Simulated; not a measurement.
# How long does r²SCAN take for C5H8OSe?

C5H8OSe (SMILES COC1CC=C[Se]1) has 15 atoms, and is taken here as neutral and with spin multiplicity 1. A run at the r²SCAN-D4/def2-SVP level (156 basis functions) needed 2.6 s, on 4 threads of an Arm Neoverse V1. Every run below took under ten seconds.

Neighbour distances: C–Se 1.89 to 2.04 Å, C–O 1.38 to 1.40 Å, C–C 1.32 to 1.53 Å, C–H 1.08 to 1.10 Å. Single points, computed with an electronic-structure code. Each run used 4 threads of an Arm Neoverse V1.

| Method | Basis | Energy (hartree) | Wall time | Notes |
| --- | --- | --- | --- | --- |
| r²SCAN-D4 | def2-SVP (156 functions) | −2671.43043 | 2.6 s | no search from other starts |
| HF | STO-3G (56 functions) | −2639.06642 | 0.31 s |  |

No cost ratio is given, since the runs differ in settings.

The r²SCAN-D4/def2-SVP run was launched with `dft run input.yaml --threads 4 --pin off --max-ram 7830MiB --events-out events.jsonl --progress --plain --runs-dir runs`.

Each time is the wall time of a single run on a shared host, where other jobs can slow it. The times of the program are those of a development build of December 2026. Unless noted, its times include a search for a lower state from other starts. Results belong to these settings; their convergence is not shown here.
